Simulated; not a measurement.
# Timings for Cs4H4: PBE, PBE0 and more

Cs4H4 has 8 atoms, and is taken here with a charge of −1 and with spin multiplicity 2. A run at the PBE0-D4/def2-TZVPD level (164 basis functions) finished in 19 s, on 4 threads of an Arm Neoverse V1, building on an earlier run.

Neighbour distances: Cs–Cs 3.95 to 5.54 Å, Cs–H 2.68 to 3.23 Å. Single points, run with an electronic-structure code. Settings: def2-TZVPD (164 functions); unrestricted; no search from other starts; core potential; started from an earlier run. Each run used 4 threads of an Arm Neoverse V1.
- PBE-D4: 16 s; energy −83.01052 hartree
- r²SCAN-D4: 55 s; energy −83.00863 hartree
- PBE0-D4: 19 s; energy −82.97977 hartree

No ratio to PBE-D4 is drawn for r²SCAN-D4 or PBE0-D4, because of a start from an earlier run. The highest filled level lies above zero in at least one run, where the extra charge is then held only by the finite basis.

The PBE0-D4 run was launched with `dft run in.yaml --threads 4 --pin off --events-out ev --progress --plain --max-ram 3916MiB`.

Each time is the wall time of a single run on a shared host, where other jobs can slow it. The program was a development build of December 2026, and later builds may differ in speed. The results hold for the settings shown, and need not be converged.
